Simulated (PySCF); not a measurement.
# How long does CAM-B3LYP take for NoOF?

NoOF has 3 atoms, and is taken here with a charge of −1 and with spin multiplicity 1. A run at the CAM-B3LYP level (115 basis functions) needed 9.5 s in PySCF, on 2 threads of an Arm Neoverse V2, building on an earlier run. Every run below took under five minutes.

Neighbour distances: No–F 2.13 Å, No–O 1.96 Å. Single points with forces, computed with PySCF 2.14.0. Settings: No Stuttgart RSC 1997 with ECP60, O def2-SVP, F def2-SVP (115 functions); density fitting; started from an earlier run. Hardware for each run: 2 threads of an Arm Neoverse V2.
- r²SCAN: 4.6 min; energy −1123.09659 hartree, HOMO–LUMO gap 0.27 eV
- CAM-B3LYP: 9.5 s; energy −1123.33987 hartree, HOMO–LUMO gap 2.49 eV

No cost ratio is given, because of a start from an earlier run. The highest filled level lies above zero in at least one run, where the extra charge is then held only by the finite basis.

The CAM-B3LYP run was launched with `OMP_NUM_THREADS=2 python run.py`.

Times are wall-clock times, each measured once on a shared host, where other jobs can slow it. Results belong to these settings; their convergence is not shown here.
